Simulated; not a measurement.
# What HF and r²SCAN cost for GaSiNHCl2

GaSiNHCl2 (SMILES Cl[Si]1[NH][Ga]<-[Cl]1) has 6 atoms, and is taken here as neutral and with spin multiplicity 2. A run at the r²SCAN-D4/def2-SVP level (105 basis functions) needed 2.3 s, on 2 threads of an Intel Xeon 6975P-C (Granite Rapids). Every run below took under ten seconds.

Neighbour distances include: Ga–Cl 2.58 Å, Ga–N 2.09 Å, Si–Cl 2.05 to 2.18 Å, Si–N 1.68 Å. Single points, run with an electronic-structure code. Settings: unrestricted. Hardware for each run: 2 threads of an Intel Xeon 6975P-C (Granite Rapids).

| Method | Basis | Energy (hartree) | Wall time | Notes |
| --- | --- | --- | --- | --- |
| r²SCAN-D4 | def2-SVP (105 functions) | −3189.42340 | 2.3 s | no search from other starts |
| HF | STO-3G (51 functions) | −3150.16476 | 6.0 s |  |

No ratio is drawn from the two times, since the runs differ in settings. ⟨S²⟩ of the unrestricted determinant reaches 1.72, against 0.75 for a pure spin state.

The r²SCAN-D4/def2-SVP run was launched with `dft run input.yaml --threads 2 --pin off --max-ram 4350MiB --events-out events.jsonl --progress --plain --runs-dir runs`.

Each time is the wall time of a single run on a host shared with other jobs, which makes it rough. The program was a development build of December 2026, and later builds may differ in speed. Unless noted, its times include a search for a lower state from other starts. The results hold for the settings shown, and need not be converged.
